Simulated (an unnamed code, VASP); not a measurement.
# Bi2Te3: results and run times by method

The system is a crystal of composition Bi2Te3. A relaxation of cell and atoms at the r²SCAN+rVV10 level (5 atoms, 6×6×2 k mesh) finished in 93 s in the unnamed code, on 2 threads of an Arm Neoverse V1.

Starting cell: 5 atoms, space group P-3m1, edges of 4.349, 4.349 and 10.546 Å, angles of 90°, 90° and 120°, 34.54 Å³ per atom. Relaxation of cell and atoms, run with the unnamed code. Further output: fields on a grid. Settings: plane waves to 500 eV with PAW; a 6×6×2 k mesh; no spin polarisation. r²SCAN+rVV10 took 93 s on 2 threads of an Arm Neoverse V1. Result: relaxed volume 35.65 Å³/atom, gap 0.87 eV.

Another cell: 10 atoms, edges of 8.704, 4.348 and 10.576 Å, angles of 90°, 90° and 120°, 34.67 Å³ per atom. Single point with forces and stress, run with VASP 6.6.1. Settings: plane waves to 500 eV with PAW (Bi_d, Te); a 6×6×2 k mesh; no spin polarisation; PBEsol. Result: gap 0.47 eV, pressure 0.0 GPa, largest force 0.018 eV/Å.

The r²SCAN+rVV10 run was launched with `dft run input.yaml --threads 2 --pin off --max-ram 2211MiB --backend cpu --events-out ev --progress --plain --runs-dir out`.

Times are wall-clock times, each measured once on a host shared with other jobs, which makes it rough. The unnamed code was a development build of December 2026, and later builds may differ in speed. Gaps are read on the k mesh, which can miss the band edges. The results hold for the settings shown, and need not be converged.
